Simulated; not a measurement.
# What PBEsol and HSE06 cost for GeSi3

The system is a periodic cell of composition GeSi3. A run at the HSE06+SOC level (64 atoms, 1×1×1 k mesh) took 4.1 min, on one NVIDIA H100 GPU and 4 threads of an AMD EPYC 7R13 (Zen 3).

Cell: 64 atoms, space group P1, edges of 10.973 Å, angles of 90°, 20.64 Å³ per atom. Single point with forces, populations and analysis of states, run with an electronic-structure code. Settings: plane waves to 420 eV with fully relativistic PAW; a 1×1×1 k mesh; noncollinear spin. HSE06+SOC took 4.1 min on one NVIDIA H100 GPU and 4 threads of an AMD EPYC 7R13 (Zen 3). Result: gap 1.17 eV, largest force 0.104 eV/Å.

Starting cell: 64 atoms, space group P1, edges of 10.987 Å, angles of 90°, 20.72 Å³ per atom. Relaxation of the atoms and part of the cell, run with an electronic-structure code. Further output: populations. Settings: plane waves to 420 eV with PAW; a 1×1×1 shifted k mesh; no spin polarisation; symmetry off. PBEsol took 5.2 s on one NVIDIA H100 GPU and 4 threads of an AMD EPYC 7R13 (Zen 3). Result: relaxed volume 20.64 Å³/atom, gap 1.01 eV.

The HSE06+SOC run was launched with `dft run in.yaml --threads 4 --pin off --max-ram 42750MiB --runs-dir r --events-out ev --progress --plain --backend cuda --devices 0, --max-vram 37GiB`.

Times are wall-clock times, each measured once on a host shared with other jobs, which makes it rough. Other jobs may have used the GPU too. The times of the program are those of a development build of December 2026. With spin, its times can include a search for a lower state. Gaps are read on the k mesh, which can miss the band edges. The results hold for the settings shown, and need not be converged.
